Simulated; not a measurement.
# C2H8AlGa: results and run times by method

C2H8AlGa (SMILES [CH3][AlH-]([CH3])[GaH+]) has 12 atoms, and is taken here as neutral and with spin multiplicity 1. A run at the CCSD(T)/def2-SVP level (118 basis functions) finished in 18 s, on 2 threads of an Intel Xeon Platinum 8375C (Ice Lake). Every run below took under a minute.

Neighbour distances include: Ga–Al 2.56 Å, Al–C 1.97 Å, Ga–H 1.63 Å, Al–H 1.70 Å. Single points, computed with an electronic-structure code. Each run used 2 threads of an Intel Xeon Platinum 8375C (Ice Lake).

| Method | Basis | Energy (hartree) | Correlation energy (hartree) | Wall time | Notes |
| --- | --- | --- | --- | --- | --- |
| MP2 | def2-TZVPP (264 functions) | −2246.24888 | −0.67178 | 14 s | 16 frozen orbitals |
| CCSD(T) | def2-SVP (118 functions) | −2245.79516 | −0.64074 | 18 s | 16 frozen orbitals |

No ratio is drawn from the two times, since the runs differ in settings.

Another geometry was used too. Neighbour distances include: Ga–Al 2.73 Å, Al–C 1.99 Å, Ga–H 1.86 Å, Al–H 1.57 Å. Single point, computed with an electronic-structure code. Settings: def2-SVP (118 functions); no search from other starts. r²SCAN-D4 took 2.7 s on 2 threads of an Intel Xeon Platinum 8375C (Ice Lake). Result: energy −2247.79949 hartree, HOMO–LUMO gap 3.26 eV.

The CCSD(T)/def2-SVP run was launched with `dft run input.yaml --threads 2 --pin off --max-ram 4350MiB --events-out events.jsonl --progress --plain --runs-dir runs`.

Each time is the wall time of a single run on a host shared with other jobs, which makes it rough. The times of the program are those of a development build of December 2026. Unless noted, its times include a search for a lower state from other starts. Results belong to these settings; their convergence is not shown here.
